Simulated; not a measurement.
# Cu6SnO at 2 levels of theory: results, times and hardware

The system is a crystal of composition Cu6SnO. A run at the r²SCAN level (8 atoms, 8×8×8 k mesh) took 8.0 min, on 1 thread of an Intel Xeon Platinum 8488C (Sapphire Rapids).

Cell: 8 atoms, space group Imm2, edges of 5.295 Å, angles of 118.7°, 89.9° and 121.5°, 13.09 Å³ per atom. Single points with forces, stress, bands on a path, DOS, Bader charges, populations and fields on a grid, computed with an electronic-structure code. Settings: an 8×8×8 k mesh; no spin polarisation. Each run used 1 thread of an Intel Xeon Platinum 8488C (Sapphire Rapids).
- PBE (plane waves to 420 eV with PAW): 5.2 min; no gap, pressure 0.0 GPa, largest force 0.003 eV/Å
- r²SCAN (plane waves to 500 eV with PAW): 8.0 min; no gap, pressure −5.2 GPa, largest force 0.228 eV/Å

No cost ratio is given, since the runs differ in settings.

The r²SCAN run was launched with `dft run input.yaml --threads 1 --pin off --max-ram 2560MiB --backend cpu --events-out ev --progress --plain --runs-dir out`.

Each time is the wall time of a single run on a shared host, where other jobs can slow it. The program was a development build of December 2026, and later builds may differ in speed. Results belong to these settings; their convergence is not shown here.
